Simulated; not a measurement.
# PbSn5S6 at 2 levels of theory: results, times and hardware

The system is a crystal of composition PbSn5S6. A run at the r²SCAN level (12 atoms, 12×12×2 k mesh) took 76 s, on 4 threads of an Intel Xeon Platinum 8488C (Sapphire Rapids). Every run below took under five minutes.

Cell: 12 atoms, space group P-3m1, edges of 4.155, 4.155 and 20.362 Å, angles of 90°, 90° and 120°, 25.37 Å³ per atom. Single points with forces and stress, run with an electronic-structure code. Settings: no spin polarisation. Each run used 4 threads of an Intel Xeon Platinum 8488C (Sapphire Rapids).

| Method | Basis | k mesh | Gap (eV) | Pressure (GPa) | Largest force (eV/Å) | Wall time | Notes |
| --- | --- | --- | --- | --- | --- | --- | --- |
| PBE | PAW, 420 eV | 6×6×1 | 0.32 | −0.4 | 0.022 | 1.8 s |  |
| r²SCAN | PAW, 500 eV | 12×12×2 | 0.21 | −1.1 | 0.002 | 76 s | also bands on a path, DOS, populations and fields on a grid |

No cost ratio is given, since the runs differ in settings.

The r²SCAN run was launched with `dft run input.yaml --threads 4 --pin off --max-ram 8192MiB --backend cpu --events-out ev --progress --plain --runs-dir out`.

Each time is the wall time of a single run on a host shared with other jobs, which makes it rough. The times of the program are those of a development build of December 2026. Gaps are read on the k mesh, which can miss the band edges. Results belong to these settings; their convergence is not shown here.
